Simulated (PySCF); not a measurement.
# Pr2N2 at 4 levels of theory: results, times and hardware

Pr2N2 has 4 atoms, and is taken here as neutral and with spin multiplicity 1. A run at the B3LYP level (94 basis functions) finished in 5.4 s in PySCF, on 2 threads of an Intel Xeon 6975P-C (Granite Rapids), building on an earlier run. Every run below took under ten seconds.

Neighbour distances: Pr–Pr 3.19 Å, Pr–N 2.13 Å. Single points with forces, computed with PySCF 2.14.0. Settings: Pr lcecp-1-SVP with ECP48, N def2-SVP (94 functions); density fitting; 2 f electrons in the core, outside the multiplicity; started from an earlier run. Each one ran with 2 threads of an Intel Xeon 6975P-C (Granite Rapids).
- revPBE: 6.6 s; energy −175.24493 hartree, HOMO–LUMO gap 1.43 eV
- r²SCAN: 8.2 s; energy −175.14847 hartree, HOMO–LUMO gap 1.89 eV
- B3LYP: 5.4 s; energy −175.18861 hartree, HOMO–LUMO gap 2.52 eV
- ωB97X: 7.5 s; energy −175.09604 hartree, HOMO–LUMO gap 6.48 eV

No ratio to revPBE is drawn for r²SCAN, B3LYP or ωB97X, because of a start from an earlier run.

The B3LYP run was launched with `OMP_NUM_THREADS=2 python run.py`.

Times are wall-clock times, each measured once on a shared host, where other jobs can slow it. Results belong to these settings; their convergence is not shown here.
